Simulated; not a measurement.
# The cost of calculations on C39H19F3OS8

C39H19F3OS8 (SMILES COc1ccc(-c2cc3sc(-c4cc5sc(-c6cc7sc(-c8cc9sc(-c%10ccc(C(F)=C(F)F)cc%10)cc9s8)cc7s6)cc5s4)cc3s2)cc1) has 70 atoms, and is taken here as neutral and with spin multiplicity 3, which need not be its ground state. A run at the PBE0-D4/def2-SVP level (841 basis functions) took 57 s, on one NVIDIA H100 GPU and 5 threads of an AMD EPYC 7R13 (Zen 3).

Neighbour distances include: C–S 1.74 to 1.77 Å, C–F 1.32 to 1.35 Å, C–O 1.36 to 1.42 Å, C–C 1.36 to 1.46 Å. Single points, computed with an electronic-structure code. Settings: def2-SVP (841 functions); unrestricted; no search from other starts; density fitting. Hardware for each run: one NVIDIA H100 GPU and 5 threads of an AMD EPYC 7R13 (Zen 3).
- PBE-D4 (started from an earlier run): 20 s; energy −5052.05151 hartree
- PBE0-D4: 57 s; energy −5052.35406 hartree

No ratio is drawn from the two times, since the runs differ in settings.

The PBE0-D4 run was launched with `dft run in.yaml --threads 5 --pin off --events-out ev --progress --plain --max-ram 66560MiB --backend cuda --devices 0, --max-vram 37GiB`.

Each time is the wall time of a single run on a host shared with other jobs, which makes it rough. Other jobs may have used the GPU too. The program was a development build of December 2026, and later builds may differ in speed. Results belong to these settings; their convergence is not shown here.
